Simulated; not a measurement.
# AuGe63 at 2 levels of theory: results, times and hardware

The system is a supercell of composition AuGe63. A run at the HSE06 level (64 atoms, 1×1×1 shifted k mesh) took 92 s, on one NVIDIA H100 GPU and 11 threads of an AMD EPYC 7R13 (Zen 3).

Cell: 64 atoms, edges of 11.351 Å, angles of 90°, 22.85 Å³ per atom. Single points with forces, populations and analysis of states, run with an electronic-structure code. Settings: a 1×1×1 shifted k mesh; spin-polarised; symmetry off. Each one ran with one NVIDIA H100 GPU and 11 threads of an AMD EPYC 7R13 (Zen 3).
- r²SCAN (plane waves to 500 eV with PAW): 10 s; gap 0.20 eV, largest force 0.183 eV/Å, net moment 1.00 μB
- HSE06 (plane waves to 420 eV with PAW): 92 s; largest force 0.263 eV/Å

No cost ratio is given, since the runs differ in settings. At one k point in this cell, the results of HSE06 may be off.

The HSE06 run was launched with `dft run in.yaml --threads 11 --pin off --max-ram 161500MiB --runs-dir r --events-out ev --progress --plain --backend cuda --devices 0, --max-vram 75GiB`.

Each time is the wall time of a single run on a host shared with other jobs, which makes it rough. Other jobs may have used the GPU too. The program was a development build of December 2026, and later builds may differ in speed. With spin, its times can include a search for a lower state. Gaps lie between the cell's highest filled and lowest empty level on the k mesh. The results hold for the settings shown, and need not be converged.
